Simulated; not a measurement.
# The cost of calculations on CH2AlO

CH2AlO (SMILES [CH][O][AlH]) has 5 atoms, and is taken here as neutral and with spin multiplicity 2. A run at the r²SCAN-D4/def2-SVP level (56 basis functions) took 2.7 s, on 1 thread of an Arm Neoverse V1.

Neighbour distances: Al–O 1.69 Å, C–O 1.28 Å, Al–H 1.57 Å, C–H 1.12 Å. Single points, run with an electronic-structure code. Settings: unrestricted. Each one ran with 1 thread of an Arm Neoverse V1.
- r²SCAN-D4 (def2-SVP, 56 functions; no search from other starts): 2.7 s; energy −356.58176 hartree
- HF (STO-3G, 21 functions): 0.22 s; energy −351.28238 hartree

No cost ratio is given, since the runs differ in settings. ⟨S²⟩ of the unrestricted determinant reaches 1.19, against 0.75 for a pure spin state.

The r²SCAN-D4/def2-SVP run was launched with `dft run input.yaml --threads 1 --pin off --max-ram 2610MiB --events-out events.jsonl --progress --plain --runs-dir runs`.

Times are wall-clock times, each measured once on a shared host, where other jobs can slow it. The program was a development build of December 2026, and later builds may differ in speed. Unless noted, its times include a search for a lower state from other starts. The results hold for the settings shown, and need not be converged.
